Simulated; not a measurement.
# Timings for C3H13NSi2: HF and r²SCAN

C3H13NSi2 (SMILES CC([SiH3])CN[SiH3]) has 19 atoms, and is taken here as neutral and with spin multiplicity 1. A run at the r²SCAN-D4/def2-SVP level (157 basis functions) took 2.6 s, on 4 threads of an Arm Neoverse V1.

Neighbour distances include: Si–N 1.72 Å, Si–C 1.91 Å, C–N 1.44 Å, C–C 1.53 Å. Single points, run with an electronic-structure code. Each run used 4 threads of an Arm Neoverse V1.

| Method | Basis | Energy (hartree) | Wall time | Notes |
| --- | --- | --- | --- | --- |
| r²SCAN-D4 | def2-SVP (157 functions) | −755.40289 | 2.6 s | no search from other starts |
| HF | STO-3G (51 functions) | −744.76132 | 0.22 s |  |

No cost ratio is given, since the runs differ in settings.

The r²SCAN-D4/def2-SVP run was launched with `dft run input.yaml --threads 4 --pin off --max-ram 7830MiB --events-out events.jsonl --progress --plain --runs-dir runs`.

Times are wall-clock times, each measured once on a host shared with other jobs, which makes it rough. The program was a development build of December 2026, and later builds may differ in speed. Unless noted, its times include a search for a lower state from other starts. The results hold for the settings shown, and need not be converged.
